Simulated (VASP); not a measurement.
Be3TeSe2 at 2 levels of theory: results, times and hardware

The system is a crystal of composition Be3TeSe2. A run at the r²SCAN level (12 atoms, 8×8×2 k mesh) needed 18 min in VASP, with 1 MPI rank on an Intel Xeon.

Cell: 12 atoms, space group P-4m2, edges of 3.785, 3.785 and 15.979 Å, angles of 90°, 19.08 Å³ per atom. Single points with forces and stress, run with VASP 6.6.1. Settings: an 8×8×2 k mesh; no spin polarisation.

Method  Basis                     Gap (eV)  Pressure (GPa)  Largest force (eV/Å)  Wall time  Hardware
PBE     PAW (Be, Se, Te), 520 eV  1.96      0.2             0.008                 7.5 min    1 MPI rank, Intel Xeon Platinum 8259CL (Cascade Lake)
r²SCAN  PAW (Be, Se, Te), 660 eV  2.36      −0.3            0.016                 18 min     1 MPI rank, Intel Xeon

No cost ratio is given, since the runs differ in hardware and settings. The time of r²SCAN includes a first step with PBE, which took 5.4 min.

Each step of the r²SCAN run was launched with:
    mpirun -np 1 vasp_std > vasp.out

Each time is the wall time of a single run on a shared host, where other jobs can slow it. Gaps are read on the k mesh, which can miss the band edges. Results belong to these settings; their convergence is not shown here.
